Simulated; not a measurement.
# Si2Sb2Te at 2 levels of theory: results, times and hardware

The system is a crystal of composition Si2Sb2Te. A run at the r²SCAN level (10 atoms, 6×6×6 k mesh) took 75 s, on 1 thread of an Intel Xeon 6975P-C (Granite Rapids). Every run below took under ten minutes.

Cell: 10 atoms, space group Cmc2_1, edges of 7.137, 7.137 and 6.865 Å, angles of 90°, 90° and 61°, 30.58 Å³ per atom. Single points with forces and stress, run with an electronic-structure code. Settings: a 6×6×6 k mesh; no spin polarisation. Hardware for each run: 1 thread of an Intel Xeon 6975P-C (Granite Rapids).

| Method | Basis | Gap (eV) | Pressure (GPa) | Largest force (eV/Å) | Wall time | Notes |
| --- | --- | --- | --- | --- | --- | --- |
| PBE | PAW, 420 eV | none | 0.0 | 0.008 | 6.0 min | also bands on a path, DOS, Bader charges, populations and fields on a grid |
| r²SCAN | PAW, 500 eV | 0.24 | −1.1 | 0.222 | 75 s |  |

No cost ratio is given, since the runs differ in settings.

The r²SCAN run was launched with `dft run input.yaml --threads 1 --pin off --max-ram 2560MiB --backend cpu --events-out ev --progress --plain --runs-dir out`.

Times are wall-clock times, each measured once on a host shared with other jobs, which makes it rough. The program was a development build of December 2026, and later builds may differ in speed. Gaps are read on the k mesh, which can miss the band edges. Results belong to these settings; their convergence is not shown here.
